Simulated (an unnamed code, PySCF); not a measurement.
# The cost of calculations on C4H6Cl2

C4H6Cl2 (SMILES CC(=CCl)CCl) has 12 atoms, and is taken here as neutral and with spin multiplicity 1. A run at the CCSD(T)/def2-SVP level (122 basis functions) finished in 20 s in the unnamed code, on 2 threads of an Intel Xeon Platinum 8259CL (Cascade Lake).

Neighbour distances: C–Cl 1.74 to 1.82 Å, C–C 1.34 to 1.51 Å, C–H 1.09 to 1.10 Å. Single points, run with the unnamed code. Each one ran with 2 threads of an Intel Xeon Platinum 8259CL (Cascade Lake).

| Method | Basis | Energy (hartree) | Correlation energy (hartree) | Wall time | Notes |
| --- | --- | --- | --- | --- | --- |
| MP2 | def2-TZVPP (292 functions) | −1075.07357 | −1.04812 | 14 s | 14 frozen orbitals |
| CCSD(T) | def2-SVP (122 functions) | −1074.44790 | −0.91101 | 20 s | 14 frozen orbitals |

No cost ratio is given, since the runs differ in settings.

Another geometry was used too. Neighbour distances: C–Cl 1.72 to 1.80 Å, C–C 1.33 to 1.50 Å, C–H 1.08 to 1.09 Å. NMR calculation with field gradients, computed with PySCF 2.14.0 (with in-house routines). Settings: pcSseg-1 (146 functions); density fitting; PBE0. Result: mean C shielding 101.1 ppm, mean H shielding 28.26 ppm, HOMO–LUMO gap 6.71 eV.

Another geometry was used too. Neighbour distances: C–Cl 1.72 to 1.78 Å, C–C 1.33 to 1.50 Å, C–H 1.08 to 1.09 Å. Single point, run with the unnamed code. Settings: def2-SVP (122 functions); no search from other starts. r²SCAN-D4 took 2.4 s on 2 threads of an Intel Xeon Platinum 8259CL (Cascade Lake). Result: energy −1075.86055 hartree.

The CCSD(T)/def2-SVP run was launched with `dft run input.yaml --threads 2 --pin off --max-ram 4350MiB --events-out events.jsonl --progress --plain --runs-dir runs`.

Each time is the wall time of a single run on a shared host, where other jobs can slow it. The unnamed code was a development build of December 2026, and later builds may differ in speed. Unless noted, its times include a search for a lower state from other starts. The results hold for the settings shown, and need not be converged.
